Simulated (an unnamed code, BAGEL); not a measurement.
# Timings for Si2PH5O: HF and PBE0

Si2PH5O has 9 atoms, and is taken here with a charge of +1 and with spin multiplicity 2. A run at the PBE0/def2-TZVPD level (214 basis functions) needed 78 s in the unnamed code, on 1 thread of an Intel Xeon at 2.5 GHz (Skylake/Cascade Lake). Every run below took under five minutes.

Neighbour distances include: Si–P 2.29 Å, Si–Si 2.62 Å, Si–O 1.69 Å, P–H 1.43 Å. Single point, run with the unnamed code. Settings: def2-TZVPD (214 functions); unrestricted. PBE0 took 78 s on 1 thread of an Intel Xeon at 2.5 GHz (Skylake/Cascade Lake). Result: energy −997.91119 hartree.

Another geometry was used too. Neighbour distances include: Si–P 2.27 Å, Si–Si 2.66 Å, Si–O 1.65 Å, P–H 1.38 Å. Single point, computed with BAGEL 1.2.2. Settings: cc-pVDZ (93 functions); unrestricted; density fitting with qzvpp-jkfit. HF took 7.8 s on 1 thread of an Arm Neoverse V1. Result: energy −996.13052 hartree.

The PBE0/def2-TZVPD run was launched with `dft run input.yaml --threads 1 --pin off --max-ram 2610MiB --events-out events.jsonl --progress --plain --runs-dir runs`.

Each time is the wall time of a single run on a shared host, where other jobs can slow it. The unnamed code was a development build of December 2026, and later builds may differ in speed. Unless noted, its times include a search for a lower state from other starts. The results hold for the settings shown, and need not be converged.
